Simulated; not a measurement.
# How long does CCSD(T) take for Li6H6?

Li6H6 has 12 atoms, and is taken here with a charge of −1 and with spin multiplicity 2. A run at the CCSD(T)/def2-TZVPD level (156 basis functions) finished in 6.2 min, on 4 threads of an Arm Neoverse V1, building on an earlier run. Every run below took under ten minutes.

Neighbour distances: Li–Li 2.52 to 3.03 Å, Li–H 1.79 to 1.89 Å. Single points, run with an electronic-structure code. Settings: def2-TZVPD (156 functions); unrestricted. Each one ran with 4 threads of an Arm Neoverse V1.

| Method | Energy (hartree) | Correlation energy (hartree) | Wall time | Notes |
| --- | --- | --- | --- | --- |
| PBE-D4 | −48.67199 | – | 8.0 s | no search from other starts; started from an earlier run |
| r²SCAN-D4 | −48.78564 | – | 13 s | no search from other starts; started from an earlier run |
| PBE0-D4 | −48.70472 | – | 17 s |  |
| CCSD(T) | −48.68261 | −0.42660 | 6.2 min | no frozen orbitals; no search from other starts; started from an earlier run |

No ratio to PBE-D4 is drawn for r²SCAN-D4, PBE0-D4 or CCSD(T), because of different settings or a start from an earlier run. The highest filled level lies above zero in at least one run, where the extra charge is then held only by the finite basis.

The CCSD(T) run was launched with `dft run in.yaml --threads 4 --pin off --events-out ev --progress --plain --max-ram 3916MiB`.

Each time is the wall time of a single run on a host shared with other jobs, which makes it rough. The program was a development build of December 2026, and later builds may differ in speed. Unless noted, its times include a search for a lower state from other starts. Results belong to these settings; their convergence is not shown here.
